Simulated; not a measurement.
# Timings for MnSi128C128: PBEsol and HSE06

The system is a supercell of composition MnSi128C128 with a charge of +2 per cell. A run at the HSE06 level (257 atoms, 1×1×1 shifted k mesh) needed 6.7 min, on one NVIDIA GB200 GPU and 8 threads of an Arm Neoverse V2. Every run below took under ten minutes.

Cell: 257 atoms, edges of 12.312, 10.663 and 20.152 Å, angles of 90°, 10.29 Å³ per atom. Single point with forces, populations and analysis of states, run with an electronic-structure code. Settings: plane waves to 420 eV with PAW; a 1×1×1 shifted k mesh; spin-polarised; symmetry off. HSE06 took 6.7 min on one NVIDIA GB200 GPU and 8 threads of an Arm Neoverse V2. Result: largest force 0.258 eV/Å.

At one k point in this cell, the results of HSE06 may be off.

Starting cell: 257 atoms, edges of 12.312, 10.663 and 20.152 Å, angles of 90°, 10.29 Å³ per atom. Its atoms' positions may differ from those above. Relaxation of the atoms, computed with an electronic-structure code. Further output: populations. Settings: plane waves to 420 eV with PAW; a 1×1×1 shifted k mesh; spin-polarised; symmetry off. PBEsol took 23 s on one NVIDIA GB200 GPU and 8 threads of an Arm Neoverse V2. Result: gap 0.49 eV, net moment 1.00 μB.

The HSE06 run was launched with `dft run in.yaml --threads 8 --pin off --max-ram 118750MiB --runs-dir r --events-out ev --progress --plain --backend cuda --devices 0, --max-vram 170GiB`.

Times are wall-clock times, each measured once on a host shared with other jobs, which makes it rough. Other jobs may have used the GPU too. The times of the program are those of a development build of December 2026. With spin, its times can include a search for a lower state. Gaps lie between the cell's highest filled and lowest empty level on the k mesh. Results belong to these settings; their convergence is not shown here.
